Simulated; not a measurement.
# The cost of calculations on C2H5F4OTa

C2H5F4OTa has 13 atoms, and is taken here as neutral and with spin multiplicity 1. A run at the CCSD(T)/def2-TZVP level (279 basis functions) finished in 2.4 min, on 8 threads of an Intel Xeon 6975P-C (Granite Rapids). Every run below took under five minutes.

Neighbour distances include: Ta–F 1.88 to 1.89 Å, Ta–O 1.83 Å, C–O 1.41 Å, C–C 1.51 Å. Single points, computed with an electronic-structure code. Settings: core potential. Hardware for each run: 8 threads of an Intel Xeon 6975P-C (Granite Rapids).

| Method | Basis | Energy (hartree) | Dipole (D) | Wall time | Notes |
| --- | --- | --- | --- | --- | --- |
| LDA | def2-TZVPP | −607.53326 | 4.79 | 1.3 s | also forces |
| PBE-D4 | def2-TZVPP | −610.92045 | 4.64 | 1.7 s | also forces |
| B97M-V | def2-TZVPP | −611.28271 | 4.64 | 5.5 s | also forces |
| r²SCAN-D4 | def2-TZVPP | −611.23484 | 4.73 | 2.7 s | also forces |
| B3LYP-D4 | def2-TZVPP | −611.47827 | 4.78 | 3.0 s | also forces |
| PBE0-D4 | def2-TZVPP | −610.87134 | 4.77 | 3.0 s | also forces |
| ωB97M-V | def2-TZVPP | −611.19206 | 4.69 | 6.3 s | also forces |
| B2PLYP | def2-TZVPP | −610.99228 | – | 4.1 s |  |
| MP2 | def2-TZVPP | −610.20420 | – | 3.0 s |  |
| CCSD(T) | def2-TZVP (279 functions) | −610.20924 | – | 2.4 min |  |

With matching settings and hardware, r²SCAN-D4/def2-TZVPP took about 1.6 times as long as PBE-D4/def2-TZVPP, and ωB97M-V/def2-TZVPP about 3.7 times. No ratio to PBE-D4/def2-TZVPP is drawn for B2PLYP/def2-TZVPP, MP2/def2-TZVPP or CCSD(T)/def2-TZVP, since the runs differ in settings.

The CCSD(T)/def2-TZVP run was launched with `dft run input.yaml --threads 8 --pin off --max-ram 18432MiB --backend cpu --events-out ev --progress --plain --runs-dir out`.

Each time is the wall time of a single run on a host shared with other jobs, which makes it rough. The program was a development build of December 2026, and later builds may differ in speed. Unless noted, its times include a search for a lower state from other starts. The results hold for the settings shown, and need not be converged.
